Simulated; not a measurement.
# CH3FGa at 2 levels of theory: results, times and hardware

CH3FGa (SMILES [CH2]F.[Ga].[H]) has 6 atoms, and is taken here as neutral and with spin multiplicity 2. A run at the r²SCAN-D4/def2-SVP level (75 basis functions) finished in 9.3 s, on 1 thread of an AMD EPYC (Zen 3). Every run below took under a minute.

Neighbour distances: C–F 1.40 Å, C–H 1.07 Å. No bond of normal length joins CH2F, Ga and H, which come within 1.98 Å. Single points, computed with an electronic-structure code. Settings: unrestricted. Each run used 1 thread of an AMD EPYC (Zen 3).

| Method | Basis | Energy (hartree) | Wall time | Notes |
| --- | --- | --- | --- | --- |
| r²SCAN-D4 | def2-SVP (75 functions) | −2064.04507 | 9.3 s | no search from other starts |
| HF | STO-3G (31 functions) | −2038.02531 | 20 s |  |

No cost ratio is given, since the runs differ in settings. ⟨S²⟩ of the unrestricted determinant reaches 1.85, against 0.75 for a pure spin state. A busy host probably lengthened the run of HF/STO-3G.

The r²SCAN-D4/def2-SVP run was launched with `dft run input.yaml --threads 1 --pin off --max-ram 2610MiB --events-out events.jsonl --progress --plain --runs-dir runs`.

Times are wall-clock times, each measured once on a shared host, where other jobs can slow it. The times of the program are those of a development build of December 2026. Unless noted, its times include a search for a lower state from other starts. The results hold for the settings shown, and need not be converged.
